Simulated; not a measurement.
# The cost of calculations on CH6FNOSi

CH6FNOSi (SMILES NC[SiH](O)F) has 11 atoms, and is taken here as neutral and with spin multiplicity 3, which need not be its ground state. A run at the B97/pcseg-2 level (238 basis functions) finished in 71 s, on 4 threads of an Arm Neoverse V1. Every run below took under five minutes.

Neighbour distances include: Si–F 1.60 Å, Si–O 1.63 Å, Si–C 1.88 Å, C–N 1.47 Å. Single point, run with an electronic-structure code. Settings: STO-3G (35 functions); unrestricted. B3LYP-D3(BJ)-ATM took 1.4 s on 4 threads of an Arm Neoverse V1. Result: energy −553.62986 hartree.

Another geometry was used too. Neighbour distances include: Si–F 1.72 Å, Si–O 1.55 Å, Si–C 1.77 Å, C–N 1.48 Å. The geometry need not be a minimum. Single point with forces, run with an electronic-structure code. Settings: pcseg-2 (238 functions); unrestricted; scalar-relativistic. B97 took 71 s on 4 threads of an Arm Neoverse V1. Result: energy −561.59707 hartree, dipole 3.25 D.

The B97/pcseg-2 run was launched with `dft run in.yaml --threads 4 --pin off --events-out ev --progress --plain --max-ram 10444MiB`.

Each time is the wall time of a single run on a host shared with other jobs, which makes it rough. The times of the program are those of a development build of December 2026. Unless noted, its times include a search for a lower state from other starts. The results hold for the settings shown, and need not be converged.
